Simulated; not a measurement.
# C5H3Cl3 at 3 levels of theory: results, times and hardware

C5H3Cl3 (SMILES ClC1=CC(Cl)C(Cl)=C1) has 11 atoms, and is taken here as neutral and with spin multiplicity 1. A run at the CCSD(T)/def2-SVP level (139 basis functions) finished in 26 s, on 4 threads of an Arm Neoverse V1.

Neighbour distances: C–Cl 1.70 to 1.79 Å, C–C 1.34 to 1.51 Å, C–H 1.09 to 1.10 Å. Single points, run with an electronic-structure code. Each one ran with 4 threads of an Arm Neoverse V1.
- MP2 (def2-TZVPP, 323 functions; 20 frozen orbitals): 12 s; energy −1570.99361 hartree, correlation energy −1.35310 hartree
- CCSD(T) (def2-SVP, 139 functions; 20 frozen orbitals): 26 s; energy −1570.10311 hartree, correlation energy −1.15287 hartree

No ratio is drawn from the two times, since the runs differ in settings.

Another geometry was used too. Neighbour distances: C–Cl 1.70 to 1.79 Å, C–C 1.34 to 1.50 Å, C–H 1.07 to 1.09 Å. Single point, computed with an electronic-structure code. Settings: def2-SVP (139 functions); no search from other starts. r²SCAN-D4 took 2.4 s on 4 threads of an Arm Neoverse V1. Result: energy −1572.12395 hartree.

The CCSD(T)/def2-SVP run was launched with `dft run input.yaml --threads 4 --pin off --max-ram 7830MiB --events-out events.jsonl --progress --plain --runs-dir runs`.

Times are wall-clock times, each measured once on a shared host, where other jobs can slow it. The program was a development build of December 2026, and later builds may differ in speed. Unless noted, its times include a search for a lower state from other starts. The results hold for the settings shown, and need not be converged.
